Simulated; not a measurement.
The cost of calculations on C3H11BOSi

C3H11BOSi (SMILES BC[SiH](C)OC) has 17 atoms, and is taken here as neutral and with spin multiplicity 1. A run at the CCSD(T)/def2-SVP level (143 basis functions) took 86 s, on 2 threads of an Intel Xeon at 2.5 GHz (Skylake/Cascade Lake).

Neighbour distances include: Si–O 1.67 Å, Si–C 1.87 to 1.91 Å, C–O 1.41 Å, B–C 1.54 Å. Single points, run with an electronic-structure code. Hardware for each run: 2 threads of an Intel Xeon at 2.5 GHz (Skylake/Cascade Lake).

Method   Basis                       Energy (hartree)  Correlation energy (hartree)  HOMO–LUMO gap (eV)  Dipole (D)  Wall time  Notes
PBE0     def2-SVPD (215 functions)   −509.90344        –                             6.67                0.98        31 s       also forces
MP2      def2-TZVPP (351 functions)  −509.62063        −0.99179                      –                   –           46 s       10 frozen orbitals
CCSD(T)  def2-SVP (143 functions)    −509.16880        −0.89898                      –                   –           86 s       10 frozen orbitals

No ratio to PBE0/def2-SVPD is drawn for MP2/def2-TZVPP or CCSD(T)/def2-SVP, since the runs differ in settings.

Another geometry was used too. Neighbour distances include: Si–O 1.63 Å, Si–C 1.90 to 1.91 Å, C–O 1.40 Å, B–C 1.55 Å. Single point, computed with an electronic-structure code. Settings: def2-SVP (143 functions); no search from other starts. r²SCAN-D4 took 9.0 s on 2 threads of an Intel Xeon at 2.5 GHz (Skylake/Cascade Lake). Result: energy −510.11178 hartree, HOMO–LUMO gap 5.14 eV.

The CCSD(T)/def2-SVP run was launched with:
    dft run input.yaml --threads 2 --pin off --max-ram 5220MiB --events-out events.jsonl --progress --plain --runs-dir runs

Times are wall-clock times, each measured once on a host shared with other jobs, which makes it rough. The times of the program are those of a development build of December 2026. Unless noted, its times include a search for a lower state from other starts. The results hold for the settings shown, and need not be converged.
